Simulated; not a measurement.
# The cost of calculations on C4H7BN2

C4H7BN2 (SMILES Bc1nc(C)c[nH]1) has 14 atoms, and is taken here as neutral and with spin multiplicity 1. A run at the r²SCAN-D4/def2-SVP level (133 basis functions) finished in 2.2 s, on 2 threads of an Intel Xeon 6975P-C (Granite Rapids).

Neighbour distances include: C–N 1.33 to 1.38 Å, C–C 1.38 to 1.49 Å, B–C 1.52 Å, N–H 1.01 Å. Single points, computed with an electronic-structure code. Hardware for each run: 2 threads of an Intel Xeon 6975P-C (Granite Rapids).

| Method | Basis | Energy (hartree) | HOMO–LUMO gap (eV) | Wall time | Notes |
| --- | --- | --- | --- | --- | --- |
| r²SCAN-D4 | def2-SVP (133 functions) | −290.59759 | 3.67 | 2.2 s | no search from other starts |
| HF | STO-3G (42 functions) | −285.53018 | – | 0.22 s |  |

No ratio is drawn from the two times, since the runs differ in settings.

The r²SCAN-D4/def2-SVP run was launched with `dft run input.yaml --threads 2 --pin off --max-ram 5220MiB --events-out events.jsonl --progress --plain --runs-dir runs`.

Each time is the wall time of a single run on a shared host, where other jobs can slow it. The program was a development build of December 2026, and later builds may differ in speed. Unless noted, its times include a search for a lower state from other starts. Results belong to these settings; their convergence is not shown here.
